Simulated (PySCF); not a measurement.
# Timings for C6H9GaN2: ωB97X-D and PBE0

C6H9GaN2 (SMILES [H]N=[CH][GaH2-][n+]1ccccc1) has 18 atoms, and is taken here as neutral and with spin multiplicity 1. An NMR calculation at the PBE0/pcSseg-1 level (222 basis functions) needed 84 s in PySCF, on 1 thread of an Arm Neoverse N1. Every run below took under five minutes.

Neighbour distances include: Ga–N 2.12 Å, Ga–C 2.01 Å, C–N 1.28 to 1.34 Å, C–C 1.39 Å. NMR calculations, run with PySCF 2.14.0 (with in-house routines). Settings: pcSseg-1 (222 functions); density fitting. Each run used 1 thread of an Arm Neoverse N1.
- PBE0 (continuum solvent, dimethylsulfoxide): 84 s; mean C shielding 27.0 ppm, mean H shielding 23.23 ppm, HOMO–LUMO gap 4.77 eV
- ωB97X-D: 1.8 min; mean C shielding 28.5 ppm, mean H shielding 23.38 ppm, HOMO–LUMO gap 7.24 eV

No cost ratio is given, since the runs differ in settings.

Times are wall-clock times, each measured once on a host shared with other jobs, which makes it rough. The results hold for the settings shown, and need not be converged.
